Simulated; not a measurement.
# The cost of calculations on CH3BF

CH3BF has 6 atoms, and is taken here with a charge of −1 and with spin multiplicity 1. A run at the CCSD(T)/def2-TZVPPD level (165 basis functions) needed 30 s, on 2 threads of an Intel Xeon 6975P-C (Granite Rapids).

Neighbour distances: B–F 1.34 Å, C–H 1.13 Å, B–H 1.20 Å. No bond of normal length joins BH2F and CH, which come within 32.66 Å. Single points, run with an electronic-structure code. Settings: def2-TZVPPD (165 functions). Hardware for each run: 2 threads of an Intel Xeon 6975P-C (Granite Rapids).
- PBE-D4: 6.5 s; energy −164.29782 hartree
- r²SCAN-D4: 15 s; energy −164.39786 hartree
- B3LYP-D4: 6.5 s; energy −164.50471 hartree
- PBE0-D4: 3.7 s; energy −164.28681 hartree, HOMO–LUMO gap 0.11 eV
- ωB97M-V: 72 s; energy −164.40065 hartree
- CCSD(T) (3 frozen orbitals): 30 s; energy −164.16192 hartree, correlation energy −0.56103 hartree

With matching settings and hardware, r²SCAN-D4 took about 2.2 times as long as PBE-D4, ωB97M-V about 11 times and CCSD(T) about 4.6 times. The highest filled level lies above zero in at least one run, where the extra charge is then held only by the finite basis.

The CCSD(T) run was launched with `dft run in.yaml --threads 2 --pin off --events-out ev --progress --plain --max-ram 4352MiB`.

Times are wall-clock times, each measured once on a host shared with other jobs, which makes it rough. The program was a development build of December 2026, and later builds may differ in speed. Unless noted, its times include a search for a lower state from other starts. The results hold for the settings shown, and need not be converged.
